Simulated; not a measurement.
# How long does HSE06 take for Ga3BiAs2?

The system is a crystal of composition Ga3BiAs2. A run at the HSE06 level (6 atoms, 6×6×2 k mesh) took 88 s, on 4 threads of an Arm Neoverse V2. Every run below took under five minutes.

Cell: 6 atoms, space group P3m1, edges of 4.173, 4.173 and 10.237 Å, angles of 90°, 90° and 120°, 25.73 Å³ per atom. Single points with forces and stress, run with an electronic-structure code. Settings: a 6×6×2 k mesh; no spin polarisation.

| Method | Basis | Gap (eV) | Pressure (GPa) | Largest force (eV/Å) | Wall time | Hardware | Notes |
| --- | --- | --- | --- | --- | --- | --- | --- |
| PBE | PAW, 420 eV | none | 2.4 | 0.134 | 2.4 s | 4 threads, Arm Neoverse V2 |  |
| r²SCAN | PAW, 500 eV | none | 0.0 | 0.003 | 13 s | 2 threads, Arm Neoverse V1 |  |
| HSE06 | PAW, 420 eV | none | 0.2 | 0.111 | 88 s | 4 threads, Arm Neoverse V2 | also fields on a grid |

No ratio to PBE is drawn for r²SCAN or HSE06, since the runs differ in hardware or settings.

The HSE06 run was launched with `dft run input.yaml --threads 4 --pin off --max-ram 4608MiB --backend cpu --events-out ev --progress --plain --runs-dir out`.

Each time is the wall time of a single run on a host shared with other jobs, which makes it rough. The times of the program are those of a development build of December 2026. Results belong to these settings; their convergence is not shown here.
